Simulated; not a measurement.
# C3H7NaO2 at 2 levels of theory: results, times and hardware

C3H7NaO2 has 13 atoms, and is taken here as neutral and with spin multiplicity 1. A run at the r²SCAN-D4/def2-SVP level (120 basis functions) needed 1.9 s, on 2 threads of an Intel Xeon Platinum 8488C (Sapphire Rapids). Every run below took under ten seconds.

Neighbour distances include: Na–O 1.88 to 2.16 Å, Na–C 2.62 to 2.66 Å, C–O 1.36 to 1.43 Å, C–C 1.52 to 1.56 Å. Single points, run with an electronic-structure code. Hardware for each run: 2 threads of an Intel Xeon Platinum 8488C (Sapphire Rapids).

| Method | Basis | Energy (hartree) | Wall time | Notes |
| --- | --- | --- | --- | --- |
| r²SCAN-D4 | def2-SVP (120 functions) | −430.83650 | 1.9 s | no search from other starts |
| HF | STO-3G (41 functions) | −423.83325 | 0.24 s |  |

No cost ratio is given, since the runs differ in settings.

The r²SCAN-D4/def2-SVP run was launched with `dft run input.yaml --threads 2 --pin off --max-ram 4350MiB --events-out events.jsonl --progress --plain --runs-dir runs`.

Times are wall-clock times, each measured once on a host shared with other jobs, which makes it rough. The times of the program are those of a development build of December 2026. Unless noted, its times include a search for a lower state from other starts. Results belong to these settings; their convergence is not shown here.
